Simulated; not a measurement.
# What PBE and HSE06 cost for WTe2

The system is a crystal of composition WTe2. A run at the HSE06 level (6 atoms, 2×2×4 k mesh) needed 89 s, on 4 threads of an Arm Neoverse V1. Every run below took under five minutes.

Cell: 6 atoms, space group P4_2/mnm, edges of 6.612, 6.612 and 3.672 Å, angles of 90°, 26.75 Å³ per atom. Single points with forces and stress, computed with an electronic-structure code. Settings: no spin polarisation.

| Method | Basis | k mesh | Gap (eV) | Pressure (GPa) | Largest force (eV/Å) | Wall time | Hardware | Notes |
| --- | --- | --- | --- | --- | --- | --- | --- | --- |
| PBE | PAW, 420 eV | 4×4×8 | none | 1.3 | 0.096 | 12 s | 2 threads, AMD EPYC 7R13 (Zen 3) | also bands on a path and fields on a grid |
| r²SCAN | PAW, 500 eV | 4×4×6 | none | 0.0 | 0.005 | 12 s | 4 threads, Arm Neoverse V1 | also fields on a grid |
| HSE06 | PAW, 420 eV | 2×2×4 | none | −1.5 | 0.281 | 89 s | 4 threads, Arm Neoverse V1 |  |

No ratio to PBE is drawn for r²SCAN or HSE06, since the runs differ in hardware and settings.

Starting cell: 6 atoms, space group P4_2/mnm, edges of 6.649, 6.649 and 3.682 Å, angles of 90°, 27.13 Å³ per atom. Relaxation of cell and atoms, computed with an electronic-structure code. Further output: fields on a grid. Settings: plane waves to 500 eV with PAW; a 4×4×6 k mesh; no spin polarisation. r²SCAN took 42 s on 2 threads of an AMD EPYC 7R13 (Zen 3). Result: relaxed volume 26.75 Å³/atom, no gap.

The HSE06 run was launched with `dft run input.yaml --threads 4 --pin off --max-ram 4608MiB --backend cpu --events-out ev --progress --plain --runs-dir out`.

Each time is the wall time of a single run on a host shared with other jobs, which makes it rough. The times of the program are those of a development build of December 2026. The 2×2×4 mesh is coarse, and a denser one would cost more. The results hold for the settings shown, and need not be converged.
